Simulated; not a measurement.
The cost of calculations on NaAlI4

The system is a periodic cell of composition NaAlI4. A run at the HSE06 level (24 atoms, 2×2×2 k mesh) took 23 min, on 6 threads of an Intel Xeon 6975P-C (Granite Rapids).

Cell: 24 atoms, space group Pnma, edges of 14.955, 8.225 and 8.244 Å, angles of 90°, 42.25 Å³ per atom. Single points with forces, stress, DOS, Bader charges, populations and fields on a grid, run with an electronic-structure code. Settings: no spin polarisation. Hardware for each run: 6 threads of an Intel Xeon 6975P-C (Granite Rapids).

Method  Basis                         k mesh  Gap (eV)  Pressure (GPa)  Largest force (eV/Å)  Wall time  Notes
r²SCAN  PAW (an earlier set), 500 eV  2×4×4   4.12      0.0             0.011                 3.0 min    also bands on a path
HSE06   PAW (an earlier set), 420 eV  2×2×2   4.55      0.1             0.097                 23 min     also bands on a path
PBE0    PAW (an earlier set), 420 eV  2×2×2   5.26      0.1             0.097                 7.6 min

No ratio to r²SCAN is drawn for HSE06 or PBE0, since the runs differ in settings.

Starting cell: 24 atoms, space group Pnma, edges of 15.051, 8.130 and 8.098 Å, angles of 90°, 41.29 Å³ per atom. Relaxation of cell and atoms, computed with an electronic-structure code. Settings: plane waves to 500 eV with PAW (an earlier set); a 2×4×4 k mesh; no spin polarisation. r²SCAN took 4.7 min on 6 threads of an Intel Xeon 6975P-C (Granite Rapids). Result: relaxed volume 42.25 Å³/atom, gap 4.12 eV.

The HSE06 run was launched with:
    dft run input.yaml --threads 6 --pin off --max-ram 14336MiB --backend cpu --events-out ev --progress --plain --runs-dir out

Each time is the wall time of a single run on a shared host, where other jobs can slow it. The program was a development build of December 2026, and later builds may differ in speed. Gaps are read on the k mesh, which can miss the band edges. Results belong to these settings; their convergence is not shown here.
